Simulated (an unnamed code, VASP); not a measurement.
# CuCd16S16 at 3 levels of theory: results, times and hardware

The system is a supercell of composition CuCd16S16. A run at the PBE0 level (33 atoms, 1×1×1 k mesh) needed 22 min in VASP, on one NVIDIA H100 GPU and 4 MPI ranks on an AMD EPYC 7R13 (Zen 3).

Cell: 33 atoms, edges of 8.328, 8.328 and 13.535 Å, angles of 90°, 90° and 120°, 24.63 Å³ per atom. Single points with forces, stress and populations, run with VASP 6.6.1. Settings: plane waves to 520 eV with PAW (Cd, Cu, S); a 1×1×1 k mesh; spin-polarised; total moment held.
- PBE: 7.7 min with 1 MPI rank on an AMD EPYC (Zen 5); pressure 3.9 GPa, largest force 0.034 eV/Å, net moment 1.00 μB
- PBE0 (PRECFOCK = Fast; also fields on a grid): 22 min on one NVIDIA H100 GPU and 4 MPI ranks on an AMD EPYC 7R13 (Zen 3); pressure 2.3 GPa, largest force 0.141 eV/Å, net moment 1.00 μB

No cost ratio is given, since the runs differ in hardware and settings. The time of PBE0 includes a first step with PBE, which took 6.8 min. A busy host probably lengthened the run of PBE0.

Cell: 33 atoms, edges of 8.328, 8.328 and 13.535 Å, angles of 90°, 90° and 120°, 24.63 Å³ per atom. Its atoms' positions may differ from those above. Single points with forces, run with the unnamed code. Settings: spin-polarised; total moment held. Hardware for each run: 8 threads of an Arm Neoverse V1.
- PBE (plane waves to 420 eV with PAW (an earlier set); 2×2×2 shifted mesh): no gap, largest force 0.239 eV/Å, net moment 1.00 μB
- r²SCAN (plane waves to 500 eV with PAW (an earlier set); 1×1×1 shifted mesh): gap 0.49 eV, largest force 0.096 eV/Å, net moment 1.00 μB

Each step of the PBE0 run was launched with `mpirun -np 4 vasp_gam > vasp.out`.

Each time is the wall time of a single run on a host shared with other jobs, which makes it rough. Other jobs may have used the GPU too. Gaps lie between the cell's highest filled and lowest empty level on the k mesh. The 1×1×1 mesh is coarse, and a denser one would cost more. The results hold for the settings shown, and need not be converged.
